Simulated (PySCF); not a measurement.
# C4H7N3Si at 3 levels of theory: results, times and hardware

C4H7N3Si (SMILES CC#C[Si](N)(N)C#N) has 15 atoms, and is taken here as neutral and with spin multiplicity 1. An NMR calculation at the PBE0/pcSseg-1 level (178 basis functions) took 31 s in PySCF, on 1 thread of an Arm Neoverse V1. Every run below took under a minute.

Neighbour distances include: Si–N 1.72 Å, Si–C 1.85 to 1.88 Å, C–N 1.15 Å, C–C 1.20 to 1.45 Å. NMR calculations, computed with PySCF 2.14.0 (with in-house routines). Settings: density fitting.
- B97-D (pcSseg-1, 178 functions): 19 s on 1 thread of an AMD EPYC 9B45 (Zen 5); mean C shielding 104.9 ppm, mean H shielding 30.55 ppm, HOMO–LUMO gap 5.08 eV
- OPBE (STO-3G, 51 functions; continuum solvent, chloroform): 3.0 s on 1 thread of an AMD EPYC 9B45 (Zen 5); mean C shielding 171.0 ppm, mean H shielding 32.33 ppm, HOMO–LUMO gap 5.10 eV
- PBE0 (pcSseg-1, 178 functions; also field gradients and fields on a grid): 31 s on 1 thread of an Arm Neoverse V1; mean C shielding 104.7 ppm, mean H shielding 30.37 ppm, HOMO–LUMO gap 7.30 eV

No ratio to B97-D/pcSseg-1 is drawn for PBE0/pcSseg-1, since the runs differ in hardware and settings.

Each time is the wall time of a single run on a shared host, where other jobs can slow it. Results belong to these settings; their convergence is not shown here.
